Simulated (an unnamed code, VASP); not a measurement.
# What HSE06 cost for Ga6Al6As12

The system is an interface cell of composition Ga6Al6As12. A run at the HSE06 level (24 atoms, 4×4×1 k mesh) needed 31 s in the unnamed code, on one NVIDIA GB300 GPU and 32 threads of an Arm Neoverse V2.

Cell: 24 atoms, edges of 4.012, 4.012 and 33.920 Å, angles of 90°. Single points with forces, populations and analysis of states, computed with the unnamed code. Settings: a 4×4×1 k mesh; no spin polarisation. Each one ran with one NVIDIA GB300 GPU and 32 threads of an Arm Neoverse V2.
- r²SCAN (plane waves to 500 eV with PAW): 4.0 s; gap 1.46 eV, largest force 0.047 eV/Å
- HSE06 (plane waves to 420 eV with PAW): 31 s; gap 1.79 eV, largest force 0.066 eV/Å

No ratio is drawn from the two times, since the runs differ in settings.

The cell is the same as above. Single points with forces and stress, computed with VASP 6.6.1. Settings: no spin polarisation.
- PBEsol (plane waves to 400 eV with PAW (Al, As, Ga_d); 6×6×1 mesh): gap 0.95 eV, largest force 0.009 eV/Å
- r²SCAN (plane waves to 440 eV with PAW (Al, As, Ga_d); 4×4×1 mesh): gap 1.45 eV, largest force 0.066 eV/Å

The HSE06 run was launched with `dft run in.yaml --threads 32 --pin off --max-ram 171000MiB --runs-dir r --events-out ev --progress --plain --backend cuda --devices 0,`.

Each time is the wall time of a single run on a host shared with other jobs, which makes it rough. Other jobs may have used the GPU too. The unnamed code was a development build of December 2026, and later builds may differ in speed. Gaps lie between the cell's highest filled and lowest empty level on the k mesh. The results hold for the settings shown, and need not be converged.
